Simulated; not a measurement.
The cost of calculations on C2H7BFNSi

C2H7BFNSi (SMILES NB(F)C=C[SiH3]) has 13 atoms, and is taken here as neutral and with spin multiplicity 1. A run at the CCSD(T)/def2-TZVPP level (295 basis functions) finished in 6.6 min, on 4 threads of an Intel Xeon at 2.6 GHz. Every run below took under ten minutes.

Neighbour distances include: Si–C 1.86 Å, B–F 1.34 Å, B–N 1.40 Å, C–C 1.34 Å. Single points, run with an electronic-structure code. Each run used 4 threads of an Intel Xeon at 2.6 GHz.

Method     Basis                       Energy (hartree)  Correlation energy (hartree)  HOMO–LUMO gap (eV)  Dipole (D)  Wall time  Notes
PBE-D4     def2-TZVPP (295 functions)  −549.11204        –                             4.56                2.39        2.7 s      also forces
r²SCAN-D4  def2-TZVPP (295 functions)  −549.40847        –                             4.95                2.36        4.3 s      also forces
B3LYP-D4   def2-TZVPP (295 functions)  −549.62190        –                             6.23                2.33        4.8 s      also forces
PBE0-D4    def2-TZVPP (295 functions)  −549.16148        –                             6.66                –           3.0 s
ωB97X-V    def2-TZVPP (295 functions)  −549.44468        –                             11.16               –           7.5 s
B2PLYP     def2-TZVPP (295 functions)  −549.25755        –                             –                   –           6.0 s      10 frozen orbitals
MP2        def2-QZVPP (565 functions)  −548.63338        −1.07393                      –                   –           29 s       10 frozen orbitals
CCSD(T)    def2-TZVPP (295 functions)  −548.62632        −1.08755                      –                   –           6.6 min    10 frozen orbitals

With matching settings and hardware, r²SCAN-D4/def2-TZVPP took about 1.6 times as long as PBE-D4/def2-TZVPP, and B3LYP-D4/def2-TZVPP about 1.8 times. No ratio to PBE-D4/def2-TZVPP is drawn for the other higher levels, since the runs differ in settings.

The CCSD(T)/def2-TZVPP run was launched with:
    dft run in.yaml --threads 4 --pin off --events-out ev --progress --plain --max-ram 10444MiB

Each time is the wall time of a single run on a host shared with other jobs, which makes it rough. The program was a development build of December 2026, and later builds may differ in speed. Unless noted, its times include a search for a lower state from other starts. The results hold for the settings shown, and need not be converged.
